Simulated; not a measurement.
# What PBE and HSE06 cost for NaZr31O64

The system is a supercell of composition NaZr31O64 with a charge of −2 per cell. A run at the HSE06 level (96 atoms, 1×1×1 k mesh) finished in 6.7 min, on 8 threads of an Intel Xeon Platinum 8488C (Sapphire Rapids), building on an earlier run. Every run below took under ten minutes.

Cell: 96 atoms, edges of 10.241, 10.241 and 10.568 Å, angles of 90°, 11.55 Å³ per atom. Single points with forces, computed with an electronic-structure code. Settings: a 1×1×1 k mesh; spin-polarised; total moment held. Each one ran with 8 threads of an Intel Xeon Platinum 8488C (Sapphire Rapids).
- PBE (plane waves to 420 eV with PAW (an earlier set); started from an earlier run): 11 s; gap 0.38 eV, largest force 0.026 eV/Å, net moment 1.00 μB
- r²SCAN (plane waves to 500 eV with PAW (an earlier set)): 46 s; gap 0.63 eV, largest force 0.324 eV/Å, net moment 1.00 μB
- HSE06 (plane waves to 420 eV with PAW (an earlier set); started from an earlier run; also populations, field gradients and analysis of states): 6.7 min; gap 1.63 eV, largest force 0.839 eV/Å, net moment 1.00 μB

No ratio to PBE is drawn for r²SCAN or HSE06, since the runs differ in settings. The gap is 1.25 eV wider with HSE06 than with PBE.

The HSE06 run was launched with `dft run input.yaml --threads 8 --pin off --max-ram 19783MiB --backend cpu --events-out ev --progress --plain --runs-dir out`.

Each time is the wall time of a single run on a shared host, where other jobs can slow it. The times of the program are those of a development build of December 2026. With spin, its times can include a search for a lower state. Gaps lie between the cell's highest filled and lowest empty level on the k mesh. Results belong to these settings; their convergence is not shown here.
